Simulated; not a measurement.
# Timings for Al2Si2H6: PBE, CCSD(T) and more

Al2Si2H6 has 10 atoms, and is taken here with a charge of +1 and with spin multiplicity 2. A run at the CCSD(T)/def2-SVP level (102 basis functions) took 90 s, on 1 thread of an Arm Neoverse V1. Every run below took under ten minutes.

Neighbour distances: Al–Si 2.34 to 2.46 Å, Al–Al 2.48 Å, Si–H 1.49 to 1.58 Å, Al–H 1.58 to 1.88 Å. Single points, run with an electronic-structure code. Settings: def2-SVP (102 functions); unrestricted. Hardware for each run: 1 thread of an Arm Neoverse V1.

| Method | Energy (hartree) | Correlation energy (hartree) | Wall time | Notes |
| --- | --- | --- | --- | --- |
| PBE | −1066.18590 | – | 41 s |  |
| revPBE | −1066.54786 | – | 46 s |  |
| r²SCAN | −1066.65909 | – | 1.9 min |  |
| HF | −1064.53067 | – | 14 s |  |
| B3LYP | −1066.84805 | – | 60 s |  |
| PBE0 | −1066.29236 | – | 58 s |  |
| ωB97M-V | −1066.66203 | – | 5.4 min |  |
| MP2 | −1064.82465 | −0.29398 | 12 s | 20 frozen orbitals |
| CCSD(T) | −1064.90590 | −0.37523 | 90 s | 20 frozen orbitals |

No ratio to PBE is drawn for the higher levels, because of different settings or searches for a lower state. MP2 gives 78 % of the correlation energy of CCSD(T).

The CCSD(T) run was launched with `dft run run.yaml --threads 1 --pin off --max-ram 2610MiB --events-out events.jsonl --progress --plain --runs-dir runs`.

Each time is the wall time of a single run on a shared host, where other jobs can slow it. The times of the program are those of a development build of December 2026. Unless noted, its times include a search for a lower state from other starts. Results belong to these settings; their convergence is not shown here.
